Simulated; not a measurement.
SnNHO at 2 levels of theory: results, times and hardware

SnNHO (SMILES [N]#[Sn][OH]) has 4 atoms, and is taken here as neutral and with spin multiplicity 1. A run at the r²SCAN-D4/def2-SVP level (59 basis functions) finished in 0.80 s, on 1 thread of an Intel Xeon 6975P-C (Granite Rapids). Every run below took under ten seconds.

Neighbour distances: Sn–O 1.99 Å, Sn–N 1.78 Å, O–H 0.96 Å. Single points, computed with an electronic-structure code. Each run used 1 thread of an Intel Xeon 6975P-C (Granite Rapids).

Method     Basis                    Energy (hartree)  HOMO–LUMO gap (eV)  Wall time  Notes
r²SCAN-D4  def2-SVP (59 functions)  −344.63758        2.16                0.80 s     no search from other starts; core potential
HF         STO-3G (38 functions)    −6091.24386       –                   0.38 s

No cost ratio is given, since the runs differ in settings.

The r²SCAN-D4/def2-SVP run was launched with:
    dft run input.yaml --threads 1 --pin off --max-ram 2610MiB --events-out events.jsonl --progress --plain --runs-dir runs

Times are wall-clock times, each measured once on a shared host, where other jobs can slow it. The program was a development build of December 2026, and later builds may differ in speed. Unless noted, its times include a search for a lower state from other starts. The results hold for the settings shown, and need not be converged.
